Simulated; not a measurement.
# HfAl31As32: results and run times by method

The system is a supercell of composition HfAl31As32 with a charge of −1 per cell. A run at the HSE06 level (64 atoms, 1×1×1 shifted k mesh) needed 70 s, on one NVIDIA GB300 GPU and 8 threads of an Arm Neoverse V2. Every run below took under five minutes.

Cell: 64 atoms, edges of 11.348 Å, angles of 90°, 22.83 Å³ per atom. Single point with forces, populations and analysis of states, run with an electronic-structure code. Settings: plane waves to 420 eV with PAW; a 1×1×1 shifted k mesh; no spin polarisation; symmetry off. HSE06 took 70 s on one NVIDIA GB300 GPU and 8 threads of an Arm Neoverse V2. Result: largest force 0.251 eV/Å.

At one k point in this cell, the results of HSE06 may be off.

Starting cell: 64 atoms, edges of 11.348 Å, angles of 90°, 22.83 Å³ per atom. Its atoms' positions may differ from those above. Relaxation of the atoms, run with an electronic-structure code. Further output: populations. Settings: plane waves to 420 eV with PAW; a 1×1×1 shifted k mesh; no spin polarisation; symmetry off. PBEsol took 6.7 s on one NVIDIA GB300 GPU and 8 threads of an Arm Neoverse V2. Result: no gap.

The HSE06 run was launched with `dft run in.yaml --threads 8 --pin off --max-ram 118750MiB --runs-dir r --events-out ev --progress --plain --backend cuda --devices 0,`.

Times are wall-clock times, each measured once on a host shared with other jobs, which makes it rough. Other jobs may have used the GPU too. The times of the program are those of a development build of December 2026. The 1×1×1 mesh is coarse, and a denser one would cost more. Results belong to these settings; their convergence is not shown here.
